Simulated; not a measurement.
# The cost of calculations on Si19PH30

Si19PH30 has 50 atoms, and is taken here as neutral and with spin multiplicity 2. A run at the MP2/def2-SVP level (510 basis functions) finished in 8.0 s, on one NVIDIA H100 GPU and 4 threads of an AMD EPYC 7R13 (Zen 3), building on an earlier run. Every run below took under a minute.

Neighbour distances: Si–P 2.29 to 2.43 Å, Si–Si 2.34 to 2.36 Å, P–H 1.43 Å, Si–H 1.51 Å. Single points, computed with an electronic-structure code. Settings: unrestricted; no search from other starts; started from an earlier run. Hardware for each run: one NVIDIA H100 GPU and 4 threads of an AMD EPYC 7R13 (Zen 3).
- PBE-D4 (def2-TZVP, 920 functions; density fitting; also forces): 16 s; energy −5857.17031 hartree, dipole 0.48 D
- revPBE-D4 (def2-TZVP, 920 functions; density fitting): 11 s; energy −5859.09314 hartree
- r²SCAN-D4 (def2-TZVP, 920 functions; density fitting): 14 s; energy −5859.59038 hartree
- PBE0-D4 (def2-TZVP, 920 functions; density fitting): 23 s; energy −5857.74607 hartree
- MP2 (def2-SVP, 510 functions; 100 frozen orbitals): 8.0 s; energy −5848.12432 hartree, correlation energy −1.99689 hartree

No ratio to PBE-D4/def2-TZVP is drawn for r²SCAN-D4/def2-TZVP, PBE0-D4/def2-TZVP or MP2/def2-SVP, since the runs differ in settings.

The MP2/def2-SVP run was launched with `dft run in.yaml --threads 4 --pin off --events-out ev --progress --plain --max-ram 41984MiB --backend cuda --devices 0, --max-vram 37GiB`.

Each time is the wall time of a single run on a host shared with other jobs, which makes it rough. Other jobs may have used the GPU too. The times of the program are those of a development build of December 2026. Results belong to these settings; their convergence is not shown here.
